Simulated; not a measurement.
# C2H4FLiSi: results and run times by method

C2H4FLiSi has 9 atoms, and is taken here as neutral and with spin multiplicity 1. A run at the CCSD(T)/def2-SVP level (89 basis functions) needed 8.4 s, on 1 thread of an Arm Neoverse V1. Every run below took under a minute.

Neighbour distances include: Si–F 1.73 Å, Si–C 1.81 Å, Li–Si 2.60 Å, C–C 1.35 Å. Single points, computed with an electronic-structure code. Each one ran with 1 thread of an Arm Neoverse V1.
- PBE0 (def2-TZVPD, 210 functions; also forces): 14 s; energy −475.24914 hartree, HOMO–LUMO gap 4.57 eV, dipole 3.53 D
- MP2 (def2-TZVPP, 210 functions; 8 frozen orbitals): 7.5 s; energy −474.73732 hartree, correlation energy −0.74062 hartree
- CCSD(T) (def2-SVP, 89 functions; 8 frozen orbitals): 8.4 s; energy −474.28935 hartree, correlation energy −0.61447 hartree

No ratio to PBE0/def2-TZVPD is drawn for MP2/def2-TZVPP or CCSD(T)/def2-SVP, since the runs differ in settings.

Another geometry was used too. Neighbour distances include: Si–F 1.73 Å, Si–C 1.85 Å, Li–Si 2.68 Å, C–C 1.33 Å. Single point, computed with an electronic-structure code. Settings: def2-SVP (89 functions); no search from other starts. r²SCAN-D4 took 2.7 s on 1 thread of an Arm Neoverse V1. Result: energy −475.14007 hartree.

The CCSD(T)/def2-SVP run was launched with `dft run input.yaml --threads 1 --pin off --max-ram 2610MiB --events-out events.jsonl --progress --plain --runs-dir runs`.

Each time is the wall time of a single run on a shared host, where other jobs can slow it. The times of the program are those of a development build of December 2026. Unless noted, its times include a search for a lower state from other starts. Results belong to these settings; their convergence is not shown here.
